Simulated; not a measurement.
# The cost of calculations on SiNH4Cl2F

SiNH4Cl2F has 9 atoms, and is taken here as neutral and with spin multiplicity 1. A run at the CCSD(T)/def2-TZVPP level (244 basis functions) needed 85 s, on 8 threads of an Arm Neoverse V1. Every run below took under five minutes.

Neighbour distances: Si–Cl 2.03 to 2.10 Å, Si–N 1.82 Å, Si–H 1.46 Å, N–H 1.01 to 1.24 Å. No bond of normal length joins SiNH4Cl2 and F, which come within 1.18 Å. The geometry comes from a search for a transition state. Single points, computed with an electronic-structure code. Each one ran with 8 threads of an Arm Neoverse V1.

| Method | Basis | Energy (hartree) | Correlation energy (hartree) | HOMO–LUMO gap (eV) | Wall time | Notes |
| --- | --- | --- | --- | --- | --- | --- |
| BLYP-D4 | def2-TZVPP (244 functions) | −1367.10897 | – | – | 1.2 s |  |
| PBE-D4 | def2-TZVPP (244 functions) | −1366.45536 | – | – | 1.2 s |  |
| B97M-V | def2-TZVPP (244 functions) | −1366.77153 | – | – | 4.9 s |  |
| r²SCAN-D4 | def2-TZVPP (244 functions) | −1366.98126 | – | – | 2.8 s |  |
| HF | STO-3G (41 functions) | −1348.91197 | – | – | 0.10 s |  |
| B3LYP-D4 | def2-TZVPP (244 functions) | −1367.19665 | – | – | 1.7 s |  |
| PBE0-D4 | def2-TZVPP (244 functions) | −1366.55791 | – | 8.80 | 2.0 s |  |
| ωB97M-V | def2-TZVPP (244 functions) | −1367.02088 | – | – | 5.0 s |  |
| B2PLYP | def2-TZVPP (244 functions) | −1366.65557 | – | – | 3.1 s | 17 frozen orbitals |
| MP2 | def2-QZVPP (444 functions) | −1365.50514 | −1.09701 | – | 11 s | 17 frozen orbitals |
| RPA@PBE | def2-TZVPP (244 functions) | −1365.90229 | −1.60346 | – | 3.0 s | 17 frozen orbitals |
| CCSD(T) | def2-TZVPP (244 functions) | −1365.45550 | −1.08908 | – | 85 s | 17 frozen orbitals |

On like hardware and at like settings, B2PLYP/def2-TZVPP took about 2.5 times as long as PBE-D4/def2-TZVPP, RPA@PBE/def2-TZVPP about 2.4 times and CCSD(T)/def2-TZVPP about 68 times. No ratio to PBE-D4/def2-TZVPP is drawn for MP2/def2-QZVPP, since the runs differ in settings.

The CCSD(T)/def2-TZVPP run was launched with `dft run in.yaml --threads 8 --pin off --events-out ev --progress --plain --max-ram 19148MiB`.

Each time is the wall time of a single run on a shared host, where other jobs can slow it. The program was a development build of December 2026, and later builds may differ in speed. Unless noted, its times include a search for a lower state from other starts. Results belong to these settings; their convergence is not shown here.
